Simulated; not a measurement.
# MgZn3S4 at 2 levels of theory: results, times and hardware

The system is a periodic cell of composition MgZn3S4. A run at the HSE06 level (64 atoms, 1×1×1 shifted k mesh) finished in 36 s, on one NVIDIA H100 GPU and 4 threads of an AMD EPYC 7R13 (Zen 3).

Cell: 64 atoms, space group P1, edges of 10.859 Å, angles of 90°, 20.01 Å³ per atom. Single point with forces, populations and analysis of states, run with an electronic-structure code. Settings: plane waves to 420 eV with PAW; a 1×1×1 shifted k mesh; no spin polarisation; symmetry off. HSE06 took 36 s on one NVIDIA H100 GPU and 4 threads of an AMD EPYC 7R13 (Zen 3). Result: gap 4.54 eV, largest force 0.244 eV/Å.

Starting cell: 64 atoms, space group P1, edges of 10.860 Å, angles of 90°, 20.01 Å³ per atom. Relaxation of the atoms and part of the cell, computed with an electronic-structure code. Further output: populations. Settings: plane waves to 420 eV with PAW; a 1×1×1 shifted k mesh; no spin polarisation; symmetry off. PBEsol took 9.3 s on one NVIDIA H100 GPU and 4 threads of an AMD EPYC 7R13 (Zen 3). Result: relaxed volume 20.01 Å³/atom, gap 3.19 eV.

The HSE06 run was launched with `dft run in.yaml --threads 4 --pin off --max-ram 38950MiB --runs-dir r --events-out ev --progress --plain --backend cuda --devices 0, --max-vram 37GiB`.

Each time is the wall time of a single run on a shared host, where other jobs can slow it. Other jobs may have used the GPU too. The program was a development build of December 2026, and later builds may differ in speed. Gaps are read on the k mesh, which can miss the band edges. Results belong to these settings; their convergence is not shown here.
